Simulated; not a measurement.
# What PBE and CCSD(T) cost for AgF2

AgF2 has 3 atoms, and is taken here as neutral and with spin multiplicity 2. A run at the CCSD(T)/def2-TZVPP level (118 basis functions) finished in 15 s, on 4 threads of an Arm Neoverse V1, building on an earlier run. Every run below took under a minute.

Neighbour distances: Ag–F 1.94 Å. Single points, computed with an electronic-structure code. Settings: unrestricted; no search from other starts; core potential; started from an earlier run. Hardware for each run: 4 threads of an Arm Neoverse V1.

| Method | Basis | Energy (hartree) | Correlation energy (hartree) | Wall time | Notes |
| --- | --- | --- | --- | --- | --- |
| PBE-D4 | def2-TZVP (102 functions) | −346.54683 | – | 6.0 s |  |
| r²SCAN-D4 | def2-TZVP (102 functions) | −346.68469 | – | 11 s | also forces |
| HF | def2-TZVP (102 functions) | −345.01425 | – | 0.85 s |  |
| CAM-B3LYP-D4 | def2-TZVP (102 functions) | −346.63133 | – | 3.1 s |  |
| HSE06-D4 | def2-TZVP (102 functions) | −346.50008 | – | 1.9 s |  |
| r²SCAN0-D4 | def2-TZVP (102 functions) | −346.60298 | – | 6.0 s |  |
| MP2 | def2-TZVP (102 functions) | −345.98952 | −0.97527 | 0.75 s | 2 frozen orbitals |
| RPA@PBE | def2-TZVP (102 functions) | −346.34960 | −1.43568 | 16 s | 2 frozen orbitals |
| CCSD(T) | def2-TZVPP (118 functions) | −346.18943 | −1.17032 | 15 s | 2 frozen orbitals |

No ratio to PBE-D4/def2-TZVP is drawn for the higher levels, because of different settings or a start from an earlier run.

The CCSD(T)/def2-TZVPP run was launched with `dft run in.yaml --threads 4 --pin off --events-out ev --progress --plain --max-ram 3916MiB`.

Each time is the wall time of a single run on a host shared with other jobs, which makes it rough. The times of the program are those of a development build of December 2026. Results belong to these settings; their convergence is not shown here.
